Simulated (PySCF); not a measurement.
# The cost of calculations on C6H4NP

C6H4NP (SMILES P#Cc1ccccn1) has 12 atoms, and is taken here as neutral and with spin multiplicity 1. An NMR calculation at the PBE0 level (236 basis functions) finished in 47 s in PySCF, on 1 thread of an Arm Neoverse V2. Every run below took under a minute.

Neighbour distances: C–P 1.56 Å, C–N 1.32 to 1.34 Å, C–C 1.38 to 1.40 Å, C–H 1.08 Å. NMR calculations, run with PySCF 2.14.0 (with in-house routines). Settings: density fitting. Each one ran with 1 thread of an Arm Neoverse V2.
- PBE0 (Sadlej pVTZ, 236 functions; also field gradients and a triplet excitation): 47 s; mean C shielding 49.3 ppm, mean H shielding 23.55 ppm, HOMO–LUMO gap 4.76 eV
- mPW1PW91 (pcseg-1, 136 functions): 14 s; mean C shielding 48.6 ppm, mean H shielding 23.97 ppm, HOMO–LUMO gap 4.81 eV

No cost ratio is given, since the runs differ in settings.

Each time is the wall time of a single run on a host shared with other jobs, which makes it rough. The results hold for the settings shown, and need not be converged.
